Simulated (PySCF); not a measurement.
# BSi3HO4F8 at 2 levels of theory: results, times and hardware

BSi3HO4F8 has 17 atoms, and is taken here as neutral and with spin multiplicity 1. An NMR calculation at the PBE0/pcSseg-1 level (298 basis functions) finished in 88 s in PySCF, on 1 thread of an Intel Xeon Platinum 8488C (Sapphire Rapids). Every run below took under five minutes.

Neighbour distances include: Si–F 1.57 to 1.58 Å, Si–O 1.59 to 1.61 Å, B–F 1.32 Å, B–O 1.33 Å. NMR calculation with field gradients, computed with PySCF 2.14.0 (with in-house routines). Settings: pcSseg-1 (298 functions); density fitting. PBE0 took 88 s on 1 thread of an Intel Xeon Platinum 8488C (Sapphire Rapids). Result: mean H shielding 28.18 ppm, HOMO–LUMO gap 10.66 eV.

The geometry is the same as above. TDDFT calculation with polarisability, computed with PySCF 2.14.0 (with in-house routines). Settings: pcseg-1 (241 functions); density fitting. PBE (3 singlets and 2 triplets) took 69 s on 1 thread of an Intel Xeon Platinum 8488C (Sapphire Rapids). Result: lowest singlet excitation 7.76 eV, HOMO–LUMO gap 7.72 eV.

Times are wall-clock times, each measured once on a shared host, where other jobs can slow it. The results hold for the settings shown, and need not be converged.
